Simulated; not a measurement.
# What r²SCAN and PBE0 cost for C4H3ClO2Se

C4H3ClO2Se (SMILES Cc1oc(=O)[se]c1Cl) has 11 atoms, and is taken here as neutral and with spin multiplicity 3, which need not be its ground state. A run at the PBE0/def2-SVPD level (218 basis functions) finished in 28 s, on 4 threads of an Arm Neoverse V1. Every run below took under a minute.

Neighbour distances include: C–Se 1.91 to 1.95 Å, C–Cl 1.72 Å, C–O 1.19 to 1.38 Å, C–C 1.35 to 1.49 Å. Single point, computed with an electronic-structure code. Settings: def2-SVPD (218 functions); unrestricted. PBE0 took 28 s on 4 threads of an Arm Neoverse V1. Result: energy −3164.88191 hartree.

Another geometry was used too. Neighbour distances include: C–Se 1.91 to 1.95 Å, C–Cl 1.70 Å, C–O 1.19 to 1.37 Å, C–C 1.34 to 1.49 Å. Single point, run with an electronic-structure code. Settings: def2-SVP (149 functions); unrestricted; no search from other starts. r²SCAN-D4 took 6.0 s on 4 threads of an Arm Neoverse V1. Result: energy −3165.43731 hartree.

The PBE0/def2-SVPD run was launched with `dft run input.yaml --threads 4 --pin off --max-ram 7830MiB --events-out events.jsonl --progress --plain --runs-dir runs`.

Times are wall-clock times, each measured once on a host shared with other jobs, which makes it rough. The times of the program are those of a development build of December 2026. Unless noted, its times include a search for a lower state from other starts. Results belong to these settings; their convergence is not shown here.
